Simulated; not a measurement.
# Mg3Zn: results and run times by method

The system is a crystal of composition Mg3Zn. A relaxation of cell and atoms at the r²SCAN level (4 atoms, 16×16×16 k mesh) took 4.6 min, on 1 thread of an Arm Neoverse V1.

Starting cell: 4 atoms, space group I4/mmm, edges of 5.252 Å, angles of 131.7°, 131.7° and 70.7°, 19.76 Å³ per atom. Relaxations of cell and atoms, computed with an electronic-structure code. Settings: a 16×16×16 k mesh; no spin polarisation.
- PBE (plane waves to 420 eV with PAW): 2.8 min on 1 thread of an Intel Xeon Platinum 8488C (Sapphire Rapids); relaxed volume 20.51 Å³/atom, no gap
- r²SCAN (plane waves to 500 eV with PAW): 4.6 min on 1 thread of an Arm Neoverse V1; relaxed volume 19.93 Å³/atom, no gap

No cost ratio is given, since the runs differ in hardware and settings.

The r²SCAN run was launched with `dft run input.yaml --threads 1 --pin off --max-ram 3072MiB --backend cpu --events-out ev --progress --plain --runs-dir out`.

Times are wall-clock times, each measured once on a shared host, where other jobs can slow it. The program was a development build of December 2026, and later builds may differ in speed. The results hold for the settings shown, and need not be converged.
